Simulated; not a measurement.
# How long does CCSD(T) take for C7H4N2?

C7H4N2 (SMILES C#Cc1cn(C#C)cn1) has 13 atoms, and is taken here as neutral and with spin multiplicity 1. A run at the CCSD(T)/def2-SVP level (146 basis functions) took 92 s, on 2 threads of an Arm Neoverse V1. Every run below took under five minutes.

Neighbour distances: C–N 1.30 to 1.39 Å, C–C 1.21 to 1.42 Å, C–H 1.07 to 1.09 Å. Single points, computed with an electronic-structure code. Each one ran with 2 threads of an Arm Neoverse V1.

| Method | Basis | Energy (hartree) | Correlation energy (hartree) | Wall time | Notes |
| --- | --- | --- | --- | --- | --- |
| MP2 | def2-TZVPP (335 functions) | −377.73618 | −1.45659 | 24 s | 9 frozen orbitals |
| CCSD(T) | def2-SVP (146 functions) | −377.15010 | −1.29079 | 92 s | 9 frozen orbitals |

No ratio is drawn from the two times, since the runs differ in settings.

Another geometry was used too. Neighbour distances: C–N 1.29 to 1.37 Å, C–C 1.20 to 1.41 Å, C–H 1.05 to 1.07 Å. Single point, run with an electronic-structure code. Settings: def2-SVP (146 functions); no search from other starts. r²SCAN-D4 took 4.2 s on 2 threads of an Arm Neoverse V1. Result: energy −377.99184 hartree, HOMO–LUMO gap 4.30 eV.

The CCSD(T)/def2-SVP run was launched with `dft run input.yaml --threads 2 --pin off --max-ram 5220MiB --events-out events.jsonl --progress --plain --runs-dir runs`.

Times are wall-clock times, each measured once on a host shared with other jobs, which makes it rough. The program was a development build of December 2026, and later builds may differ in speed. Unless noted, its times include a search for a lower state from other starts. The results hold for the settings shown, and need not be converged.
